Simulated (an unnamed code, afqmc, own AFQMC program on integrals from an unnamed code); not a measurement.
# WNH3 at 12 levels of theory: results, times and hardware

WNH3 has 5 atoms, and is taken here with a charge of +1 and with spin multiplicity 4, which need not be its ground state. A run at the CCSDT(Q)/def2-SVP level (61 basis functions) needed 26 s in the unnamed code, on one NVIDIA H100 GPU and 2 threads of an AMD EPYC 7R13 (Zen 3).

Neighbour distances: W–N 2.16 Å, N–H 1.02 Å. Single points, run with the unnamed code. Settings: def2-SVP (61 functions); core potential.

| Method | Energy (hartree) | Correlation energy (hartree) | Wall time | Hardware | Notes |
| --- | --- | --- | --- | --- | --- |
| BLYP | −123.18444 | – | 30 s | 1 thread, AMD EPYC 7R13 (Zen 3) | unrestricted |
| PBE | −123.18441 | – | 27 s | 1 thread, AMD EPYC 7R13 (Zen 3) | unrestricted |
| r²SCAN | −123.23276 | – | 2.9 min | 1 thread, AMD EPYC 7R13 (Zen 3) | unrestricted; also forces |
| HF | −122.27298 | – | 11 s | 1 thread, AMD EPYC 7R13 (Zen 3) | unrestricted |
| B3LYP | −123.24909 | – | 42 s | 1 thread, AMD EPYC 7R13 (Zen 3) | unrestricted |
| PBE0 | −123.15163 | – | 40 s | 1 thread, AMD EPYC 7R13 (Zen 3) | unrestricted; also forces |
| ωB97M-V | −123.10329 | – | 4.1 min | 1 thread, AMD EPYC 7R13 (Zen 3) | unrestricted; also forces |
| B2PLYP | −122.96041 | – | 45 s | 1 thread, AMD EPYC 7R13 (Zen 3) | 5 frozen orbitals; unrestricted |
| RPA@PBE | −122.69252 | −0.44263 | 31 s | 1 thread, AMD EPYC 7R13 (Zen 3) | 5 frozen orbitals; unrestricted |
| CCSD(T) | −122.54349 | −0.29701 | 1.7 min | 1 thread, AMD EPYC 7R13 (Zen 3) | 5 frozen orbitals; restricted open-shell; also forces |
| CCSDT(Q) | −122.54753 | −0.30105 | 26 s | 1 × NVIDIA H100 + 2 threads, AMD EPYC 7R13 (Zen 3) | 5 frozen orbitals; restricted open-shell |

No ratio to PBE is drawn for the higher levels, because of different hardware or settings or searches for a lower state. ⟨S²⟩ of the unrestricted determinant reaches 4.67, against 3.75 for a pure spin state. CCSDT(Q) lies 4.04 millihartree below CCSD(T).

Another geometry was used too. Neighbour distances: W–N 2.13 Å, N–H 1.02 Å. Single point, computed with afqmc (an in-house AFQMC program). Settings: def2-SVP (61 functions); restricted open-shell; 13 correlated electrons; integrals made beforehand; AFQMC/HF (phaseless, with the HF trial state; statistical error 1.02 millihartree) on one NVIDIA H100 GPU and 2 threads of an AMD EPYC 7R13 (Zen 3). Result: energy −122.53829 hartree.

The CCSDT(Q) run was launched with `dft run in.yaml --threads 2 --pin off --events-out ev --progress --plain --max-ram 16896MiB --backend cuda --devices 0, --max-vram 18GiB`.

Each time is the wall time of a single run on a shared host, where other jobs can slow it. Other jobs may have used the GPU too. The times of the unnamed code are those of a development build of December 2026. Unless noted, its times include a search for a lower state from other starts. Results belong to these settings; their convergence is not shown here.
